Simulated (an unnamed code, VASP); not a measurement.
# The cost of calculations on MnNi2Al

The system is a crystal of composition MnNi2Al. A run at the r²SCAN level (4 atoms, 10×10×10 k mesh) took 2.8 min in VASP, with 1 MPI rank on an Intel Xeon Platinum 8488C (Sapphire Rapids).

Starting cell: 4 atoms, space group Fm-3m, edges of 4.077 Å, angles of 60°, 11.98 Å³ per atom. Relaxation of cell and atoms, run with the unnamed code. Further output: populations. Settings: plane waves to 420 eV with PAW; a 14×14×14 k mesh; spin-polarised; PBE-D3(BJ). Result: relaxed volume 11.72 Å³/atom, no gap, net moment 4.05 μB.

Another cell: 4 atoms, space group Fm-3m, edges of 3.943 Å, angles of 60°, 10.84 Å³ per atom. Single point, computed with VASP 6.6.1. Settings: plane waves to 520 eV with PAW (Al, Mn_pv, Ni); a 10×10×10 k mesh; no spin polarisation. r²SCAN took 2.8 min with 1 MPI rank on an Intel Xeon Platinum 8488C (Sapphire Rapids). Result: no gap, pressure 8.2 GPa.

The time of r²SCAN includes a first step with PBE, which took 32 s.

Each step of the r²SCAN run was launched with `mpirun -np 1 vasp_std > vasp.out`.

Times are wall-clock times, each measured once on a host shared with other jobs, which makes it rough. The unnamed code was a development build of December 2026. The results hold for the settings shown, and need not be converged.
